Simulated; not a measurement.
Timings for Al2B2: PBE, CCSD(T) and more

Al2B2 has 4 atoms, and is taken here with a charge of +1 and with spin multiplicity 2. A run at the CCSD(T)/def2-TZVPP level (146 basis functions) finished in 24 s, on 2 threads of an Arm Neoverse V2, building on an earlier run.

Neighbour distances: Al–B 2.17 Å, B–B 1.48 Å. Single points, run with an electronic-structure code. Settings: unrestricted; no search from other starts; started from an earlier run. Hardware for each run: 2 threads of an Arm Neoverse V2.

Method     Basis                       Energy (hartree)  Correlation energy (hartree)  Wall time  Notes
PBE-D4     def2-TZVP (136 functions)   −533.80778        –                             3.0 s
r²SCAN-D4  def2-TZVP (136 functions)   −534.05869        –                             7.0 s
PBE0-D4    def2-TZVP (136 functions)   −533.84657        –                             3.5 s
CCSD(T)    def2-TZVPP (146 functions)  −533.12672        −0.31748                      24 s       12 frozen orbitals

No ratio to PBE-D4/def2-TZVP is drawn for r²SCAN-D4/def2-TZVP, PBE0-D4/def2-TZVP or CCSD(T)/def2-TZVPP, because of different settings or a start from an earlier run. ⟨S²⟩ of the unrestricted determinant reaches 1.82, against 0.75 for a pure spin state. The T1 diagnostic reaches 0.097, so coupled cluster is less dependable here than usual.

The CCSD(T)/def2-TZVPP run was launched with:
    dft run in.yaml --threads 2 --pin off --events-out ev --progress --plain --max-ram 4352MiB

Times are wall-clock times, each measured once on a shared host, where other jobs can slow it. The program was a development build of December 2026, and later builds may differ in speed. Results belong to these settings; their convergence is not shown here.
